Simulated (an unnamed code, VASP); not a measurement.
GaSi46C48: r²SCAN and HSE06

The system is a supercell of composition GaSi46C48 with a charge of −2 per cell.

Cell: 95 atoms, edges of 10.718, 10.718 and 10.129 Å, angles of 90°, 90° and 120°, 10.61 Å³ per atom. Single points with forces, run with the unnamed code. Settings: plane waves to 500 eV with PAW (an earlier set); a 1×1×1 shifted k mesh; spin-polarised; total moment held.

Method  Gap (eV)  Largest force (eV/Å)  Net moment (μB)  Wall time  Hardware
r²SCAN  0.79      0.183                 1.00             45 s       8 threads, AMD EPYC 7R43 (Zen 3)
r²SCAN  0.79      0.183                 1.00             3.0 s      1 × NVIDIA H100 + 4 threads, AMD EPYC 7R13 (Zen 3)

No ratio is drawn from the two times, since the runs differ in hardware.

The cell is the same as above. Single point with forces, stress, populations and fields on a grid, computed with VASP 6.6.1. Settings: plane waves to 520 eV with PAW (C, Ga_d, Si); a 1×1×1 shifted k mesh; spin-polarised; symmetry off; total moment held. HSE06 (PRECFOCK = Fast) result: largest force 0.196 eV/Å, net moment 1.00 μB.

Each step of the HSE06 run was launched with:
    mpirun -np 8 vasp_std > vasp.out

Times are wall-clock times, each measured once on a shared host, where other jobs can slow it. Other jobs may have used the GPU too. The times of the unnamed code are those of a development build of December 2026. With spin, its times can include a search for a lower state. Gaps lie between the cell's highest filled and lowest empty level on the k mesh. The results hold for the settings shown, and need not be converged.
